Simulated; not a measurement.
# How long does r²SCAN take for CH3BFSn?

CH3BFSn (SMILES FC[BH][Sn]) has 7 atoms, and is taken here as neutral and with spin multiplicity 2. A run at the r²SCAN-D4/def2-SVP level (83 basis functions) needed 3.6 s, on 2 threads of an Arm Neoverse V2. Every run below took under ten seconds.

Neighbour distances include: B–Sn 2.24 Å, C–F 1.39 Å, B–C 1.59 Å, C–H 1.10 Å. Single points, computed with an electronic-structure code. Settings: unrestricted. Each run used 2 threads of an Arm Neoverse V2.

| Method | Basis | Energy (hartree) | Wall time | Notes |
| --- | --- | --- | --- | --- |
| r²SCAN-D4 | def2-SVP (83 functions) | −378.69849 | 3.6 s | no search from other starts; core potential |
| HF | STO-3G (45 functions) | −6124.77228 | 2.2 s |  |

No ratio is drawn from the two times, since the runs differ in settings.

The r²SCAN-D4/def2-SVP run was launched with `dft run input.yaml --threads 2 --pin off --max-ram 4350MiB --events-out events.jsonl --progress --plain --runs-dir runs`.

Each time is the wall time of a single run on a host shared with other jobs, which makes it rough. The times of the program are those of a development build of December 2026. Unless noted, its times include a search for a lower state from other starts. The results hold for the settings shown, and need not be converged.
